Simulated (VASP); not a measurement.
# The cost of calculations on LaYS2

The system is a crystal of composition LaYS2. A relaxation of cell and atoms at the r²SCAN level (4 atoms, 6×6×6 k mesh) finished in 56 min in VASP, with 1 MPI rank on an Intel Xeon Platinum 8481C (Sapphire Rapids).

Starting cell: 4 atoms, space group R-3m, edges of 4.033, 4.033 and 6.986 Å, angles of 73.2°, 73.2° and 60°, 23.20 Å³ per atom. Relaxations of cell and atoms, run with VASP 6.6.1. Settings: a 6×6×6 k mesh; no spin polarisation.
- PBE (plane waves to 500 eV with PAW (La, S, Y_sv)): 4.2 min with 1 MPI rank on an AMD EPYC (Zen 5); relaxed volume 23.11 Å³/atom, no gap
- PBEsol (plane waves to 500 eV with PAW (La, S, Y_sv)): 7.5 min with 1 MPI rank on an AMD EPYC 7R13 (Zen 3); relaxed volume 22.33 Å³/atom, no gap
- r²SCAN (plane waves to 550 eV with PAW (La, S, Y_sv)): 56 min with 1 MPI rank on an Intel Xeon Platinum 8481C (Sapphire Rapids); relaxed volume 23.13 Å³/atom, no gap

No ratio to PBE is drawn for r²SCAN, since the runs differ in hardware and settings. The time of r²SCAN includes a first relaxation with PBE, which took 18 min.

Each step of the r²SCAN run was launched with `mpirun -np 1 vasp_std > vasp.out`.

Each time is the wall time of a single run on a host shared with other jobs, which makes it rough. Results belong to these settings; their convergence is not shown here.
